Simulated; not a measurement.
# Si23AsHO48: results and run times by method

The system is a supercell of composition Si23AsHO48 with a charge of −1 per cell. A run at the HSE06 level (73 atoms, 1×1×1 k mesh) finished in 36 s, on one NVIDIA H100 GPU and 4 threads of an AMD EPYC 7R13 (Zen 3), building on an earlier run.

Cell: 73 atoms, edges of 10.042, 10.042 and 11.019 Å, angles of 90°, 90° and 120°, 13.18 Å³ per atom. Single points with forces, run with an electronic-structure code. Settings: spin-polarised; total moment held. Each run used one NVIDIA H100 GPU and 4 threads of an AMD EPYC 7R13 (Zen 3).
- PBE (plane waves to 420 eV with PAW (an earlier set); 2×2×2 shifted mesh; started from an earlier run; also populations, field gradients and analysis of states): 16 s; gap 0.82 eV, largest force 0.030 eV/Å, net moment 1.00 μB
- r²SCAN (plane waves to 500 eV with PAW (an earlier set); 1×1×1 mesh): 6.5 s; gap 1.41 eV, largest force 0.415 eV/Å, net moment 1.00 μB
- HSE06 (plane waves to 420 eV with PAW (an earlier set); 1×1×1 mesh; started from an earlier run; also populations, field gradients and analysis of states): 36 s; gap 2.21 eV, largest force 0.576 eV/Å, net moment 1.00 μB

No ratio to PBE is drawn for r²SCAN or HSE06, since the runs differ in settings.

Times are wall-clock times, each measured once on a host shared with other jobs, which makes it rough. Other jobs may have used the GPU too. The program was a development build of December 2026, and later builds may differ in speed. With spin, its times can include a search for a lower state. Gaps lie between the cell's highest filled and lowest empty level on the k mesh. The 1×1×1 mesh is coarse, and a denser one would cost more. The results hold for the settings shown, and need not be converged.
